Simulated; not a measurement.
# Timings for CdF2: PBEsol, HSE06 and more

The system is a periodic cell of composition CdF2. A run at the HSE06 level (96 atoms, 1×1×1 shifted k mesh) finished in 83 s, on one NVIDIA GB300 GPU and 8 threads of an Arm Neoverse V2. Every run below took under five minutes.

Cell: 96 atoms, space group Fm-3m, edges of 10.767 Å, angles of 90°, 13.00 Å³ per atom. Single points with forces, populations and analysis of states, run with an electronic-structure code. Settings: no spin polarisation. Each run used one NVIDIA GB300 GPU and 8 threads of an Arm Neoverse V2.

| Method | Basis | k mesh | Gap (eV) | Wall time | Notes |
| --- | --- | --- | --- | --- | --- |
| PBEsol | PAW, 420 eV | 1×1×1 | 2.93 | 4.0 s | also stress |
| r²SCAN | PAW, 500 eV | 1×1×1 | 3.80 | 5.5 s |  |
| HSE06 | PAW, 420 eV | 1×1×1 shifted | 5.87 | 83 s | symmetry off |

No ratio to PBEsol is drawn for r²SCAN or HSE06, since the runs differ in settings.

The HSE06 run was launched with `dft run in.yaml --threads 8 --pin off --max-ram 118750MiB --runs-dir r --events-out ev --progress --plain --backend cuda --devices 0,`.

Each time is the wall time of a single run on a host shared with other jobs, which makes it rough. Other jobs may have used the GPU too. The times of the program are those of a development build of December 2026. Gaps are read on the k mesh, which can miss the band edges. The results hold for the settings shown, and need not be converged.
